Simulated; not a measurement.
# How long does HSE06 take for AgI?

The system is a periodic cell of composition AgI. A run at the HSE06 level (64 atoms, 1×1×1 shifted k mesh) took 2.8 min, on one NVIDIA GB300 GPU and 8 threads of an Arm Neoverse V2. Every run below took under five minutes.

Cell: 64 atoms, space group F-43m, edges of 12.902 Å, angles of 90°, 33.55 Å³ per atom. Single points with forces, populations and analysis of states, run with an electronic-structure code. Settings: no spin polarisation. Each run used one NVIDIA GB300 GPU and 8 threads of an Arm Neoverse V2.
- PBEsol (plane waves to 420 eV with PAW; 1×1×1 mesh; also stress): 9.1 s; gap 1.19 eV, largest force 0.000 eV/Å
- r²SCAN (plane waves to 500 eV with PAW; 1×1×1 shifted mesh; symmetry off): 50 s; gap 2.53 eV, largest force 0.019 eV/Å
- HSE06 (plane waves to 420 eV with PAW; 1×1×1 shifted mesh; symmetry off): 2.8 min; gap 3.21 eV, largest force 0.016 eV/Å

No ratio to PBEsol is drawn for r²SCAN or HSE06, since the runs differ in settings.

The HSE06 run was launched with `dft run in.yaml --threads 8 --pin off --max-ram 118750MiB --runs-dir r --events-out ev --progress --plain --backend cuda --devices 0,`.

Each time is the wall time of a single run on a shared host, where other jobs can slow it. Other jobs may have used the GPU too. The times of the program are those of a development build of December 2026. Gaps are read on the k mesh, which can miss the band edges. The results hold for the settings shown, and need not be converged.
